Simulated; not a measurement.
# How long does HSE06 take for ZnAl47N47?

The system is a supercell of composition ZnAl47N47. A run at the HSE06 level (95 atoms, 1×1×1 shifted k mesh) finished in 25 s, on one NVIDIA GB300 GPU and 8 threads of an Arm Neoverse V2. Every run below took under a minute.

Cell: 95 atoms, edges of 9.341, 10.787 and 9.967 Å, angles of 90°, 10.57 Å³ per atom. Single points with forces, populations and analysis of states, run with an electronic-structure code. Settings: a 1×1×1 shifted k mesh; no spin polarisation; symmetry off.
- PBE (plane waves to 420 eV with PAW): 4.3 s on one NVIDIA H100 GPU and 4 threads of an AMD EPYC 7R13 (Zen 3); gap 3.68 eV, largest force 0.191 eV/Å
- r²SCAN (plane waves to 500 eV with PAW): 6.3 s on one NVIDIA H100 GPU and 4 threads of an AMD EPYC 7R13 (Zen 3); gap 4.11 eV, largest force 0.179 eV/Å
- HSE06 (plane waves to 420 eV with PAW): 25 s on one NVIDIA GB300 GPU and 8 threads of an Arm Neoverse V2; gap 4.65 eV, largest force 0.248 eV/Å

No ratio to PBE is drawn for r²SCAN or HSE06, since the runs differ in hardware or settings. The gap is 0.97 eV wider with HSE06 than with PBE.

The r²SCAN run was launched with `dft run in.yaml --threads 4 --pin off --max-ram 42750MiB --runs-dir r --events-out ev --progress --plain --backend cuda --devices 0, --max-vram 37GiB`.

Times are wall-clock times, each measured once on a host shared with other jobs, which makes it rough. Other jobs may have used the GPU too. The times of the program are those of a development build of December 2026. Gaps lie between the cell's highest filled and lowest empty level on the k mesh. Results belong to these settings; their convergence is not shown here.
